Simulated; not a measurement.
Sn15Si113 at 2 levels of theory: results, times and hardware

The system is a periodic cell of composition Sn15Si113. A run at the HSE06+SOC level (128 atoms, 1×1×1 k mesh) took 13 min, on one NVIDIA GB200 GPU and 8 threads of an Arm Neoverse V2.

Cell: 128 atoms, space group P1, edges of 15.719 Å, angles of 60°, 21.46 Å³ per atom. Single point with forces, populations and analysis of states, computed with an electronic-structure code. Settings: plane waves to 420 eV with PAW; a 1×1×1 k mesh; noncollinear spin. HSE06+SOC took 13 min on one NVIDIA GB200 GPU and 8 threads of an Arm Neoverse V2. Result: gap 0.88 eV, largest force 0.245 eV/Å.

Starting cell: 128 atoms, space group P1, edges of 15.742 Å, angles of 60°, 21.55 Å³ per atom. Relaxation of the atoms and part of the cell, computed with an electronic-structure code. Further output: populations. Settings: plane waves to 420 eV with PAW; a 1×1×1 shifted k mesh; no spin polarisation. PBEsol took 7.5 s on one NVIDIA GB200 GPU and 8 threads of an Arm Neoverse V2. Result: relaxed volume 21.46 Å³/atom, gap 0.58 eV.

The HSE06+SOC run was launched with:
    dft run in.yaml --threads 8 --pin off --max-ram 118750MiB --runs-dir r --events-out ev --progress --plain --backend cuda --devices 0, --max-vram 170GiB

Times are wall-clock times, each measured once on a shared host, where other jobs can slow it. Other jobs may have used the GPU too. The times of the program are those of a development build of December 2026. With spin, its times can include a search for a lower state. Gaps are read on the k mesh, which can miss the band edges. Results belong to these settings; their convergence is not shown here.
